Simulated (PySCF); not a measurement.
# C3H12N2Si2 at 2 levels of theory: results, times and hardware

C3H12N2Si2 (SMILES N[SiH2][SiH2]NC1CC1) has 19 atoms, and is taken here as neutral and with spin multiplicity 1. An NMR calculation at the PBE0/def2-SVPD level (244 basis functions) needed 28 s in PySCF, on 1 thread of an AMD EPYC 9B45 (Zen 5). Every run below took under a minute.

Neighbour distances include: Si–Si 2.30 Å, Si–N 1.72 to 1.73 Å, C–N 1.42 Å, C–C 1.50 to 1.51 Å. NMR calculations, run with PySCF 2.14.0 (with in-house routines). Settings: density fitting. Each one ran with 1 thread of an AMD EPYC 9B45 (Zen 5).

| Method | Basis | Mean C shielding (ppm) | Mean H shielding (ppm) | HOMO–LUMO gap (eV) | Wall time | Notes |
| --- | --- | --- | --- | --- | --- | --- |
| PW91 | pcSseg-1 (193 functions) | 162.4 | 29.73 | 4.02 | 25 s |  |
| PBE0 | def2-SVPD (244 functions) | 179.7 | 29.77 | 6.00 | 28 s | continuum solvent, chloroform |

No ratio is drawn from the two times, since the runs differ in settings.

Each time is the wall time of a single run on a shared host, where other jobs can slow it. The results hold for the settings shown, and need not be converged.
